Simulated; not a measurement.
# How long does r²SCAN take for CsCd2?

The system is a crystal of composition CsCd2. A run at the r²SCAN level (3 atoms, 12×12×8 k mesh) needed 89 s, on 1 thread of an AMD EPYC (Zen 3). Every run below took under five minutes.

Cell: 3 atoms, space group P6/mmm, edges of 5.200, 5.200 and 5.616 Å, angles of 90°, 90° and 120°, 43.84 Å³ per atom. Single points with forces and stress, computed with an electronic-structure code. Settings: a 12×12×8 k mesh; no spin polarisation. Each one ran with 1 thread of an AMD EPYC (Zen 3).
- PBE (plane waves to 420 eV with PAW; also bands on a path, DOS, Bader charges and populations): 2.4 min; no gap, pressure 0.0 GPa
- r²SCAN (plane waves to 500 eV with PAW): 89 s; no gap, pressure −0.6 GPa

No ratio is drawn from the two times, since the runs differ in settings.

The r²SCAN run was launched with `dft run input.yaml --threads 1 --pin off --max-ram 2560MiB --backend cpu --events-out ev --progress --plain --runs-dir out`.

Times are wall-clock times, each measured once on a shared host, where other jobs can slow it. The times of the program are those of a development build of December 2026. The results hold for the settings shown, and need not be converged.
